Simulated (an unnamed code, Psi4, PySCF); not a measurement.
# The cost of calculations on Te2

Te2 (SMILES [Te]=[Te]) has 2 atoms, and is taken here as neutral and with spin multiplicity 3, which need not be its ground state. A run at the CCSDT(Q)/STO-3G level (54 basis functions) took 6.9 s in the unnamed code, on 1 thread of an Arm Neoverse V1.

Neighbour distances: Te–Te 2.60 Å. Single points, computed with the unnamed code. Settings: STO-3G (54 functions); unrestricted. Each one ran with 1 thread of an Arm Neoverse V1.

| Method | Energy (hartree) | Correlation energy (hartree) | Wall time | Notes |
| --- | --- | --- | --- | --- |
| PBE | −13097.26516 | – | 4.5 s |  |
| revPBE | −13097.80352 | – | 4.5 s |  |
| r²SCAN | −13098.88996 | – | 20 s |  |
| HF | −13094.30221 | – | 3.6 s |  |
| B3LYP | −13098.50387 | – | 4.8 s |  |
| PBE0 | −13097.95607 | – | 5.1 s |  |
| ωB97M-V | −13098.72348 | – | 43 s |  |
| B2PLYP | −13097.52795 | – | 6.3 s | 36 frozen orbitals |
| MP2 | −13094.32446 | −0.02224 | 5.7 s | 36 frozen orbitals |
| RPA@PBE | −13094.38046 | −0.08751 | 4.8 s | 36 frozen orbitals |
| CCSD(T) | −13094.34539 | −0.04318 | 6.0 s | 36 frozen orbitals |
| CCSDT | −13094.34538 | −0.04317 | 6.0 s | 36 frozen orbitals |
| CCSDT(Q) | −13094.34569 | −0.04348 | 6.9 s | 36 frozen orbitals |

No ratio to PBE is drawn for the higher levels, because of different settings or searches for a lower state. CCSDT(Q) lies 0.30 millihartree below CCSD(T). The T1 diagnostic reaches 0.053, so coupled cluster is less dependable here than usual.

The geometry is the same as above. Single points, run with PySCF 2.14.0. Settings: def2-TZVPP (100 functions); unrestricted; core potential. Each one ran with 1 thread of an Arm Neoverse V2.

| Method | Energy (hartree) | Notes |
| --- | --- | --- |
| PBE | −536.07099 |  |
| r²SCAN | −536.29126 |  |
| PBE0 | −536.10032 |  |
| B2PLYP | −535.72753 | 8 frozen orbitals |

The geometry is the same as above. Single points, run with Psi4 1.11. Settings: unrestricted.

| Method | Basis | Energy (hartree) | Correlation energy (hartree) | Notes |
| --- | --- | --- | --- | --- |
| r²SCAN | def2-TZVP (100 functions) | −536.29179 | – | core potential |
| PBE0 | def2-SVP (52 functions) | −536.08061 | – | core potential; also forces |
| CCSD(T) | STO-3G (54 functions) | −13094.34523 | −0.04788 | 36 frozen orbitals |

No ratio to r²SCAN/def2-TZVP is drawn for PBE0/def2-SVP or CCSD(T)/STO-3G, since the runs differ in hardware or settings. A busy host probably lengthened the run of CCSD(T)/STO-3G.

The CCSDT(Q)/STO-3G run was launched with `dft run job.yaml --threads 1 --pin off --max-ram 2610MiB --events-out events.jsonl --progress --plain --runs-dir runs`.

Each time is the wall time of a single run on a host shared with other jobs, which makes it rough. The unnamed code was a development build of December 2026, and later builds may differ in speed. Unless noted, its times include a search for a lower state from other starts. The results hold for the settings shown, and need not be converged.
